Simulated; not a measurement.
# CH2OZn at 2 levels of theory: results, times and hardware

CH2OZn (SMILES O=[CH][ZnH]) has 5 atoms, and is taken here as neutral and with spin multiplicity 3, which need not be its ground state. A run at the PBE0/def2-TZVPD level (146 basis functions) finished in 8.4 s, on 1 thread of an Arm Neoverse V2. Every run below took under ten seconds.

Neighbour distances: Zn–C 2.00 Å, C–O 1.21 Å, Zn–H 1.54 Å, C–H 1.14 Å. Single point, computed with an electronic-structure code. Settings: def2-TZVPD (146 functions); unrestricted. PBE0 took 8.4 s on 1 thread of an Arm Neoverse V2. Result: energy −1893.47281 hartree.

Another geometry was used too. Neighbour distances: Zn–C 2.00 Å, C–O 1.22 Å, Zn–H 1.52 Å, C–H 1.11 Å. Single point, computed with an electronic-structure code. Settings: def2-SVP (69 functions); unrestricted; no search from other starts. r²SCAN-D4 took 3.6 s on 1 thread of an Arm Neoverse V2. Result: energy −1893.36118 hartree.

The PBE0/def2-TZVPD run was launched with `dft run input.yaml --threads 1 --pin off --max-ram 2610MiB --events-out events.jsonl --progress --plain --runs-dir runs`.

Times are wall-clock times, each measured once on a shared host, where other jobs can slow it. The program was a development build of December 2026, and later builds may differ in speed. Unless noted, its times include a search for a lower state from other starts. Results belong to these settings; their convergence is not shown here.
